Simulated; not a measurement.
# How long does CCSD(T) take for C5H5FO2S?

C5H5FO2S (SMILES O=C1CC(F)C(=O)C1S) has 14 atoms, and is taken here as neutral and with spin multiplicity 1. A run at the CCSD(T)/def2-SVP level (155 basis functions) took 65 s, on 4 threads of an Arm Neoverse V1. Every run below took under five minutes.

Neighbour distances include: C–S 1.81 Å, C–F 1.37 Å, C–O 1.20 Å, C–C 1.52 to 1.54 Å. Single points, computed with an electronic-structure code. Each run used 4 threads of an Arm Neoverse V1.

| Method | Basis | Energy (hartree) | Correlation energy (hartree) | Wall time | Notes |
| --- | --- | --- | --- | --- | --- |
| MP2 | def2-TZVPP (360 functions) | −840.78437 | −1.67079 | 14 s | 13 frozen orbitals |
| CCSD(T) | def2-SVP (155 functions) | −839.87833 | −1.42644 | 65 s | 13 frozen orbitals |

No ratio is drawn from the two times, since the runs differ in settings.

Another geometry was used too. Neighbour distances include: C–S 1.85 Å, C–F 1.37 Å, C–O 1.19 to 1.20 Å, C–C 1.51 to 1.54 Å. Single point, computed with an electronic-structure code. Settings: def2-SVP (155 functions); no search from other starts. r²SCAN-D4 took 2.8 s on 4 threads of an Arm Neoverse V1. Result: energy −841.28913 hartree.

The CCSD(T)/def2-SVP run was launched with `dft run input.yaml --threads 4 --pin off --max-ram 7830MiB --events-out events.jsonl --progress --plain --runs-dir runs`.

Each time is the wall time of a single run on a shared host, where other jobs can slow it. The times of the program are those of a development build of December 2026. Unless noted, its times include a search for a lower state from other starts. The results hold for the settings shown, and need not be converged.
